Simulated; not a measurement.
Timings for CH6BF: PBE and B3LYP

CH6BF has 9 atoms, and is taken here as neutral and with spin multiplicity 1. A geometry optimisation at the B3LYP-D4/cc-pVDZ level (72 basis functions) took 11 s, on 1 thread of an Intel Xeon 6975P-C (Granite Rapids).

Neighbour distances at the start include: B–F 1.34 Å, B–C 1.56 Å, C–H 1.10 to 1.11 Å, B–H 1.21 Å. No bond of normal length joins CH4BF and H2, which come within 2.13 Å. Geometry optimisation, computed with an electronic-structure code. Settings: cc-pVDZ (72 functions). B3LYP-D4 took 11 s on 1 thread of an Intel Xeon 6975P-C (Granite Rapids). Result: energy −166.44776 hartree, dipole 1.24 D.

Neighbour distances at the start include: B–F 1.33 Å, B–C 1.57 Å, C–H 1.11 Å, B–H 1.22 Å. No bond of normal length joins CH4BF and H2, which come within 2.13 Å. Geometry optimisation, run with an electronic-structure code. Settings: def2-SVP (72 functions). PBE-D4 took 18 s on 1 thread of an Intel Xeon 6975P-C (Granite Rapids). Result: energy −166.09636 hartree, dipole 1.21 D.

The B3LYP-D4/cc-pVDZ run was launched with:
    dft run input.yaml --threads 1 --pin off --max-ram 2048MiB --backend cpu --events-out ev --progress --plain --runs-dir out

Times are wall-clock times, each measured once on a host shared with other jobs, which makes it rough. The program was a development build of December 2026, and later builds may differ in speed. Unless noted, its times include a search for a lower state from other starts. Results belong to these settings; their convergence is not shown here.
